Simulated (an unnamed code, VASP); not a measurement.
# The cost of calculations on LiMo

The system is a crystal of composition LiMo. A relaxation of cell and atoms at the r²SCAN level (2 atoms, 11×11×11 k mesh) took 26 s in the unnamed code, on 2 threads of an Arm Neoverse N1, building on an earlier run.

Starting cell: 2 atoms, space group Pm-3m, edges of 3.055 Å, angles of 90°, 14.26 Å³ per atom. Relaxation of cell and atoms, computed with the unnamed code. Further output: DOS, Bader charges, populations and fields on a grid. Settings: plane waves to 500 eV with PAW; an 11×11×11 k mesh; no spin polarisation; started from an earlier run. r²SCAN took 26 s on 2 threads of an Arm Neoverse N1. Result: relaxed volume 13.14 Å³/atom, no gap.

Another cell: 2 atoms, space group Pm-3m, edges of 2.922 Å, angles of 90°, 12.47 Å³ per atom. Single point, computed with VASP 6.6.1. Settings: plane waves to 520 eV with PAW (Li_sv, Mo_sv); a 12×12×12 k mesh; no spin polarisation; LDA. Result: no gap.

The r²SCAN run was launched with `dft run input.yaml --threads 2 --pin off --max-ram 3584MiB --backend cpu --events-out ev --progress --plain --runs-dir out`.

Each time is the wall time of a single run on a host shared with other jobs, which makes it rough. The unnamed code was a development build of December 2026, and later builds may differ in speed. The results hold for the settings shown, and need not be converged.
